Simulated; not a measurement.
GeSe2 at 5 levels of theory: results, times and hardware

The system is a crystal of composition GeSe2. A run at the HSE06 level (3 atoms, 6×6×4 k mesh) needed 3.7 min, on 2 threads of an Arm Neoverse N1. Every run below took under five minutes.

Cell: 3 atoms, space group P-3m1, edges of 3.598, 3.598 and 6.146 Å, angles of 90°, 90° and 120°, 22.97 Å³ per atom. Single points with forces and stress, run with an electronic-structure code. Settings: no spin polarisation.

Method  Basis        k mesh   Gap (eV)  Pressure (GPa)  Largest force (eV/Å)  Wall time  Hardware                    Notes
PBE     PAW, 420 eV  12×12×4  none      3.0             0.310                 9.4 s      2 threads, Arm Neoverse N1  also bands on a path
r²SCAN  PAW, 500 eV  6×6×4    0.13      1.0             0.060                 4.0 s      4 threads, Arm Neoverse N1  also fields on a grid
HSE06   PAW, 420 eV  6×6×4    0.44      −0.1            0.274                 3.7 min    2 threads, Arm Neoverse N1  also bands on a path
PBE0    PAW, 420 eV  6×6×4    1.07      −0.3            0.302                 3.7 min    2 threads, Arm Neoverse N1  also bands on a path and fields on a grid

No ratio to PBE is drawn for r²SCAN, HSE06 or PBE0, since the runs differ in hardware or settings.

Starting cell: 3 atoms, space group P-3m1, edges of 3.613, 3.613 and 5.870 Å, angles of 90°, 90° and 120°, 22.12 Å³ per atom. Relaxation of cell and atoms, computed with an electronic-structure code. Further output: fields on a grid. Settings: plane waves to 500 eV with PAW; a 12×12×4 k mesh; no spin polarisation. r²SCAN+rVV10 took 2.1 min on 2 threads of an Arm Neoverse N1. Result: relaxed volume 22.97 Å³/atom, gap 0.11 eV.

The HSE06 run was launched with:
    dft run input.yaml --threads 2 --pin off --max-ram 2211MiB --backend cpu --events-out ev --progress --plain --runs-dir out

Times are wall-clock times, each measured once on a shared host, where other jobs can slow it. The program was a development build of December 2026, and later builds may differ in speed. Gaps are read on the k mesh, which can miss the band edges. Results belong to these settings; their convergence is not shown here.
